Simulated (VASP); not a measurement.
# What PBEsol and r²SCAN cost for Ga8P7N

The system is a periodic cell of composition Ga8P7N. A run at the r²SCAN level (16 atoms, 2×2×2 shifted k mesh) finished in 4.2 min in VASP, with 4 MPI ranks on an AMD EPYC 9R45 (Zen 5). Every run below took under five minutes.

Cell: 16 atoms, space group P1, edges of 10.708, 5.354 and 5.354 Å, angles of 90°, 19.18 Å³ per atom. Single points with forces and stress, computed with VASP 6.6.1. Settings: a 2×2×2 shifted k mesh.

| Method | Basis | Gap (eV) | Pressure (GPa) | Largest force (eV/Å) | Wall time | Hardware | Notes |
| --- | --- | --- | --- | --- | --- | --- | --- |
| PBEsol | PAW (Ga_d, N, P), 520 eV | 1.82 | 0.9 | 3.214 | 4.8 min | 1 MPI rank, Intel Xeon Platinum 8259CL (Cascade Lake) | no spin polarisation |
| r²SCAN | PAW (Ga_d, N, P), 660 eV | 2.19 | 1.5 | 3.371 | 4.2 min | 4 MPI ranks, AMD EPYC 9R45 (Zen 5) | spin-polarised; also populations and fields on a grid |

No ratio is drawn from the two times, since the runs differ in hardware and settings. The forces show that the atoms are well away from equilibrium. The time of r²SCAN includes a first step with PBE, which took 88 s.

Each step of the r²SCAN run was launched with `mpirun -np 4 vasp_std > vasp.out`.

Each time is the wall time of a single run on a host shared with other jobs, which makes it rough. Gaps are read on the k mesh, which can miss the band edges. The results hold for the settings shown, and need not be converged.
